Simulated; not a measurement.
# Timings for CNSi: PBE, CCSD(T) and more

CNSi has 3 atoms, and is taken here as neutral and with spin multiplicity 6, which need not be its ground state. A run at the CCSD(T)/def2-QZVPP level (184 basis functions) took 54 s, on 4 threads of an Intel Xeon Platinum 8259CL (Cascade Lake). Every run below took under a minute.

Neighbour distances: Si–N 1.71 Å, C–N 1.18 Å. Single points, run with an electronic-structure code.

| Method | Basis | Energy (hartree) | Correlation energy (hartree) | Dipole (D) | Wall time | Hardware | Notes |
| --- | --- | --- | --- | --- | --- | --- | --- |
| BLYP | cc-pVDZ (46 functions) | −381.89867 | – | – | 4.5 s | 1 thread, Arm Neoverse V2 | unrestricted |
| PBE | cc-pVDZ (46 functions) | −381.67189 | – | – | 4.2 s | 1 thread, Arm Neoverse V2 | unrestricted |
| B97M-V | cc-pVDZ (46 functions) | −381.83552 | – | – | 22 s | 1 thread, Arm Neoverse V2 | unrestricted |
| r²SCAN | cc-pVDZ (46 functions) | −381.86913 | – | 1.22 | 8.0 s | 1 thread, Arm Neoverse V2 | unrestricted; also forces |
| HF | cc-pVDZ (46 functions) | −380.93807 | – | – | 1.1 s | 1 thread, Arm Neoverse V2 | unrestricted |
| B3LYP | cc-pVDZ (46 functions) | −381.93696 | – | – | 1.3 s | 1 thread, Arm Neoverse V2 | unrestricted |
| PBE0 | cc-pVDZ (46 functions) | −381.70384 | – | 1.13 | 1.4 s | 1 thread, Arm Neoverse V2 | unrestricted; also forces |
| ωB97M-V | cc-pVDZ (46 functions) | −381.86667 | – | 1.13 | 5.0 s | 1 thread, Arm Neoverse V2 | unrestricted; also forces |
| B2PLYP | cc-pVDZ (46 functions) | −381.71014 | – | – | 2.9 s | 1 thread, Arm Neoverse V2 | 7 frozen orbitals; unrestricted |
| RPA@PBE | cc-pVDZ (46 functions) | −381.35113 | −0.44667 | – | 6.5 s | 1 thread, Arm Neoverse V2 | 7 frozen orbitals; unrestricted |
| MRCISD+Q(7,7) | 6-31G (31 functions) | −381.03303 | – | – | 4.0 s | 1 thread, Arm Neoverse V2 | frozen core; restricted open-shell |
| CCSD(T) | cc-pVDZ (46 functions) | −381.80541 | −0.28403 | – | 4.5 s | 1 thread, Arm Neoverse V2 | 7 frozen orbitals; unrestricted; scalar-relativistic |
| CCSD(T) | cc-pVTZ (94 functions) | −381.33484 | −0.35298 | – | 53 s | 1 × NVIDIA H100 + 2 threads, AMD EPYC 7R13 (Zen 3) | 7 frozen orbitals; unrestricted; also forces |
| CCSD(T) | def2-QZVPP (184 functions) | −381.37184 | −0.37548 | – | 54 s | 4 threads, Intel Xeon Platinum 8259CL (Cascade Lake) | 7 frozen orbitals; unrestricted |
| CCSDT(Q) | cc-pVDZ (46 functions) | −381.22413 | −0.28606 | – | 30 s | 1 thread, Arm Neoverse V2 | 7 frozen orbitals; unrestricted |

No ratio to PBE/cc-pVDZ is drawn for the higher levels, because of different hardware or settings or searches for a lower state. ⟨S²⟩ of the unrestricted determinant reaches 8.92, against 8.75 for a pure spin state.

The CCSD(T)/def2-QZVPP run was launched with `dft run in.yaml --threads 4 --pin off --events-out ev --progress --plain --max-ram 9574MiB`.

Times are wall-clock times, each measured once on a shared host, where other jobs can slow it. Other jobs may have used the GPU too. The program was a development build of December 2026, and later builds may differ in speed. Unless noted, its times include a search for a lower state from other starts. Results belong to these settings; their convergence is not shown here.
